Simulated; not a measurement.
# Ca32O33: results and run times by method

The system is a supercell of composition Ca32O33 with a charge of −1 per cell. A run at the HSE06 level (65 atoms, 1×1×1 shifted k mesh) took 24 s, on one NVIDIA GB200 GPU and 8 threads of an Arm Neoverse V2. Every run below took under five minutes.

Cell: 65 atoms, edges of 9.535 Å, angles of 90°, 13.34 Å³ per atom. Single points with forces, populations and analysis of states, computed with an electronic-structure code. Settings: a 1×1×1 shifted k mesh; spin-polarised; symmetry off.

| Method | Basis | Gap (eV) | Largest force (eV/Å) | Net moment (μB) | Wall time | Hardware |
| --- | --- | --- | --- | --- | --- | --- |
| LDA | PAW, 420 eV | 1.02 | 0.068 | 1.00 | 5.7 s | 1 × NVIDIA H100 + 2 threads, AMD EPYC 7R13 (Zen 3) |
| PBE | PAW, 420 eV | 1.30 | 0.049 | 1.00 | 5.6 s | 1 × NVIDIA H100 + 2 threads, AMD EPYC 7R13 (Zen 3) |
| r²SCAN | PAW, 500 eV | 2.08 | 0.042 | 1.00 | 17 s | 1 × NVIDIA H100 + 2 threads, AMD EPYC 7R13 (Zen 3) |
| HSE06 | PAW, 420 eV | 3.49 | 0.193 | 1.00 | 24 s | 1 × NVIDIA GB200 + 8 threads, Arm Neoverse V2 |
| PBE0 | PAW, 420 eV | 4.27 | 0.189 | 1.00 | 93 s | 1 × NVIDIA H100 + 2 threads, AMD EPYC 7R13 (Zen 3) |

No ratio to PBE is drawn for r²SCAN, HSE06 or PBE0, because of different hardware or settings or searches for a lower state. From PBE to HSE06 the gap goes from 1.30 to 3.49 eV.

The HSE06 run was launched with `dft run in.yaml --threads 8 --pin off --max-ram 118750MiB --runs-dir r --events-out ev --progress --plain --backend cuda --devices 0, --max-vram 170GiB`.

Each time is the wall time of a single run on a host shared with other jobs, which makes it rough. Other jobs may have used the GPU too. The program was a development build of December 2026, and later builds may differ in speed. With spin, its times can include a search for a lower state. Gaps lie between the cell's highest filled and lowest empty level on the k mesh. The results hold for the settings shown, and need not be converged.
